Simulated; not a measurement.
# How long does PBE0 take for C5H9F3Mo?

C5H9F3Mo has 18 atoms, and is taken here as neutral and with spin multiplicity 3, which need not be its ground state. A run at the PBE0-D4/def2-TZVP level (342 basis functions) needed 2.3 min, on 4 threads of an Intel Xeon 6975P-C (Granite Rapids). Every run below took under five minutes.

Neighbour distances: Mo–F 1.87 Å, Mo–C 1.73 Å, C–C 1.49 to 1.55 Å, C–H 1.11 Å. Single points, computed with an electronic-structure code. Settings: def2-TZVP (342 functions); unrestricted; no search from other starts; core potential. Each run used 4 threads of an Intel Xeon 6975P-C (Granite Rapids).

| Method | Energy (hartree) | Wall time | Notes |
| --- | --- | --- | --- |
| PBE-D4 | −563.42278 | 14 s | started from an earlier run |
| r²SCAN-D4 | −563.72818 | 29 s | started from an earlier run |
| PBE0-D4 | −563.38642 | 2.3 min |  |

No ratio to PBE-D4 is drawn for r²SCAN-D4 or PBE0-D4, because of different settings or a start from an earlier run.

The PBE0-D4 run was launched with `dft run in.yaml --threads 4 --pin off --events-out ev --progress --plain --max-ram 4787MiB`.

Each time is the wall time of a single run on a host shared with other jobs, which makes it rough. The program was a development build of December 2026, and later builds may differ in speed. The results hold for the settings shown, and need not be converged.
